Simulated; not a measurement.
# What HF and r²SCAN cost for BSnSiH3

BSnSiH3 (SMILES B[SiH]=[Sn]) has 6 atoms, and is taken here as neutral and with spin multiplicity 1. A run at the r²SCAN-D4/def2-SVP level (73 basis functions) needed 1.2 s, on 2 threads of an Arm Neoverse V1. Every run below took under ten seconds.

Neighbour distances: Sn–Si 2.39 Å, B–Si 1.92 Å, Si–H 1.47 Å, B–H 1.17 to 1.18 Å. Single points, computed with an electronic-structure code. Hardware for each run: 2 threads of an Arm Neoverse V1.
- r²SCAN-D4 (def2-SVP, 73 functions; no search from other starts; core potential): 1.2 s; energy −530.30159 hartree
- HF (STO-3G, 44 functions): 0.34 s; energy −6274.88086 hartree

No ratio is drawn from the two times, since the runs differ in settings.

The r²SCAN-D4/def2-SVP run was launched with `dft run input.yaml --threads 2 --pin off --max-ram 4350MiB --events-out events.jsonl --progress --plain --runs-dir runs`.

Times are wall-clock times, each measured once on a host shared with other jobs, which makes it rough. The times of the program are those of a development build of December 2026. Unless noted, its times include a search for a lower state from other starts. The results hold for the settings shown, and need not be converged.
